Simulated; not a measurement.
# How long does MP2 take for CCl3F?

CCl3F has 5 atoms, and is taken here with a charge of +1 and with spin multiplicity 2. A run at the MP2/def2-QZVPP level (307 basis functions) needed 45 s, on 4 threads of an Intel Xeon at 2.7 GHz.

Neighbour distances: Cl–Cl 2.51 Å, C–Cl 1.69 to 1.81 Å, C–F 1.29 Å. Single points, run with an electronic-structure code. Settings: unrestricted. Hardware for each run: 4 threads of an Intel Xeon at 2.7 GHz.

| Method | Basis | Energy (hartree) | Correlation energy (hartree) | Wall time | Notes |
| --- | --- | --- | --- | --- | --- |
| LDA | def2-TZVPP | −1512.81433 | – | 2.6 s |  |
| PBE-D4 | def2-TZVPP | −1517.54615 | – | 4.1 s |  |
| r²SCAN-D4 | def2-TZVPP | −1518.07751 | – | 6.8 s |  |
| B3LYP-D4 | def2-TZVPP | −1518.26844 | – | 5.4 s |  |
| PBE0-D4 | def2-SVP (82 functions) | −1516.98786 | – | 1.7 s |  |
| ωB97M-V | def2-TZVPP | −1518.11865 | – | 11 s |  |
| B2PLYP | def2-TZVPP | −1517.74428 | – | 6.4 s | 17 frozen orbitals |
| MP2 | def2-QZVPP (307 functions) | −1516.56463 | −1.05453 | 45 s | 17 frozen orbitals |
| CCSD(T) | def2-TZVPP | −1516.51815 | −1.05274 | 2.9 min | 17 frozen orbitals |

No ratio to PBE-D4/def2-TZVPP is drawn for the higher levels, because of different settings or searches for a lower state.

The MP2/def2-QZVPP run was launched with `dft run input.yaml --threads 4 --pin off --max-ram 10240MiB --backend cpu --events-out ev --progress --plain --runs-dir out`.

Each time is the wall time of a single run on a host shared with other jobs, which makes it rough. The program was a development build of December 2026, and later builds may differ in speed. Unless noted, its times include a search for a lower state from other starts. The results hold for the settings shown, and need not be converged.
